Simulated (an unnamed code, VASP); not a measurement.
# Bi2Se4: results and run times by method

The system is a slab of composition Bi2Se4. A relaxation of the atoms at the r²SCAN level (6 atoms, 9×9×1 k mesh) needed 8.5 min in the unnamed code, on 1 thread of an Intel Xeon Platinum 8259CL (Cascade Lake).

Starting cell: 6 atoms, edges of 4.187, 4.187 and 25.434 Å, angles of 90°, 90° and 120°. Relaxation of the atoms, run with VASP 6.6.1. Settings: plane waves to 450 eV with PAW (Bi_d, Se); a 9×9×1 k mesh; no spin polarisation; PBE. Result: no gap.

Another structure of this composition, at the start: 6 atoms, edges of 4.164, 4.164 and 25.060 Å, angles of 90°, 90° and 120°. Relaxation of the atoms, run with the unnamed code. Further output: fields on a grid. Settings: plane waves to 500 eV with PAW; a 9×9×1 k mesh; no spin polarisation. r²SCAN took 8.5 min on 1 thread of an Intel Xeon Platinum 8259CL (Cascade Lake). Result: no gap.

The r²SCAN run was launched with `dft run input.yaml --threads 1 --pin off --max-ram 2560MiB --backend cpu --events-out ev --progress --plain --runs-dir out`.

Times are wall-clock times, each measured once on a shared host, where other jobs can slow it. The unnamed code was a development build of December 2026, and later builds may differ in speed. The results hold for the settings shown, and need not be converged.
